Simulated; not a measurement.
# How long does B2PLYP take for Mg5S5?

Mg5S5 has 10 atoms, and is taken here with a charge of +1 and with spin multiplicity 2. A run at the B2PLYP/def2-SVP level (180 basis functions) needed 28 s, on 4 threads of an Arm Neoverse V1, building on an earlier run. Every run below took under a minute.

Neighbour distances: S–S 2.15 Å, Mg–S 2.39 to 3.07 Å, Mg–Mg 2.89 to 3.35 Å. Single points, computed with an electronic-structure code. Settings: def2-SVP (180 functions); unrestricted; no search from other starts. Hardware for each run: 4 threads of an Arm Neoverse V1.
- PBE-D4 (started from an earlier run): 11 s; energy −2989.17961 hartree
- PBE0-D4: 19 s; energy −2989.43739 hartree
- B2PLYP (30 frozen orbitals; started from an earlier run): 28 s; energy −2989.34986 hartree

No ratio to PBE-D4 is drawn for PBE0-D4 or B2PLYP, because of different settings or a start from an earlier run.

The B2PLYP run was launched with `dft run in.yaml --threads 4 --pin off --events-out ev --progress --plain --max-ram 4787MiB`.

Each time is the wall time of a single run on a shared host, where other jobs can slow it. The program was a development build of December 2026, and later builds may differ in speed. Results belong to these settings; their convergence is not shown here.
